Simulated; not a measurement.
# How long does CCSD(T) take for CH4BrInO?

CH4BrInO has 8 atoms, and is taken here with a charge of +1 and with spin multiplicity 2. A run at the CCSD(T)/def2-TZVPP level (216 basis functions) took 27 s, on one NVIDIA H100 GPU and 2 threads of an AMD EPYC 7R13 (Zen 3).

Neighbour distances include: In–Br 2.49 Å, In–O 1.98 Å, In–C 2.12 Å, O–H 0.96 Å. Single points, run with an electronic-structure code. Settings: unrestricted; core potential.

| Method | Basis | Energy (hartree) | Correlation energy (hartree) | Wall time | Hardware | Notes |
| --- | --- | --- | --- | --- | --- | --- |
| PBE-D4 | def2-TZVPP (216 functions) | −2879.28618 | – | 25 s | 2 threads, AMD EPYC 7R13 (Zen 3) |  |
| r²SCAN-D4 | def2-TZVPP (216 functions) | −2879.79332 | – | 65 s | 2 threads, AMD EPYC 7R13 (Zen 3) |  |
| B3LYP-D4 | def2-TZVPP (216 functions) | −2879.89856 | – | 35 s | 2 threads, AMD EPYC 7R13 (Zen 3) |  |
| PBE0-D4 | def2-TZVPP (216 functions) | −2879.36505 | – | 31 s | 2 threads, AMD EPYC 7R13 (Zen 3) |  |
| ωB97M-V | def2-TZVPP (216 functions) | −2879.53571 | – | 92 s | 2 threads, AMD EPYC 7R13 (Zen 3) |  |
| B2PLYP | def2-TZVPP (216 functions) | −2879.10273 | – | 62 s | 2 threads, AMD EPYC 7R13 (Zen 3) | 15 frozen orbitals |
| MP2 | def2-QZVPP (405 functions) | −2877.97948 | −1.44497 | 31 s | 1 × NVIDIA H100 + 2 threads, AMD EPYC 7R13 (Zen 3) | 15 frozen orbitals |
| CCSD(T) | def2-TZVPP (216 functions) | −2877.44957 | −0.97137 | 27 s | 1 × NVIDIA H100 + 2 threads, AMD EPYC 7R13 (Zen 3) | 15 frozen orbitals |

No ratio to PBE-D4/def2-TZVPP is drawn for the higher levels, because of different hardware or settings or searches for a lower state.

The CCSD(T)/def2-TZVPP run was launched with `dft run in.yaml --threads 2 --pin off --events-out ev --progress --plain --max-ram 22528MiB --backend cuda --devices 0, --max-vram 18GiB`.

Times are wall-clock times, each measured once on a shared host, where other jobs can slow it. Other jobs may have used the GPU too. The times of the program are those of a development build of December 2026. Unless noted, its times include a search for a lower state from other starts. Results belong to these settings; their convergence is not shown here.
